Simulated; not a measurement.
# The cost of calculations on LiAsH2

LiAsH2 has 4 atoms, and is taken here as neutral and with spin multiplicity 1. A run at the CCSD(T)/def2-QZVPP level (184 basis functions) needed 21 s, on 1 thread of an Arm Neoverse V1. Every run below took under a minute.

Neighbour distances: Li–As 2.42 Å, As–H 1.53 Å. Single points, run with an electronic-structure code. Settings: def2-QZVPP (184 functions). Each run used 1 thread of an Arm Neoverse V1.

| Method | Energy (hartree) | Correlation energy (hartree) | HOMO–LUMO gap (eV) | Wall time | Notes |
| --- | --- | --- | --- | --- | --- |
| BLYP | −2244.69245 | – | – | 4.3 s |  |
| PBE | −2244.28484 | – | 2.22 | 3.9 s |  |
| B97M-V | −2244.25636 | – | – | 16 s |  |
| r²SCAN | −2244.63100 | – | – | 8.5 s |  |
| HF | −2242.86040 | – | – | 6.5 s | unrestricted |
| B3LYP | −2244.70290 | – | – | 6.5 s |  |
| PBE0 | −2244.35333 | – | 3.62 | 6.0 s |  |
| ωB97M-V | −2244.50364 | – | 6.26 | 18 s |  |
| B2PLYP | −2244.21693 | – | – | 12 s | 15 frozen orbitals |
| CCSD(T) | −2243.06301 | −0.20260 | – | 21 s | 15 frozen orbitals |

At the same numerical settings on the same kind of machine, ωB97M-V took about 4.5 times as long as PBE, B2PLYP about 3.1 times and CCSD(T) about 5.4 times.

The CCSD(T) run was launched with `dft run in.yaml --threads 1 --pin off --events-out ev --progress --plain --max-ram 2393MiB`.

Times are wall-clock times, each measured once on a shared host, where other jobs can slow it. The times of the program are those of a development build of December 2026. Unless noted, its times include a search for a lower state from other starts. The results hold for the settings shown, and need not be converged.
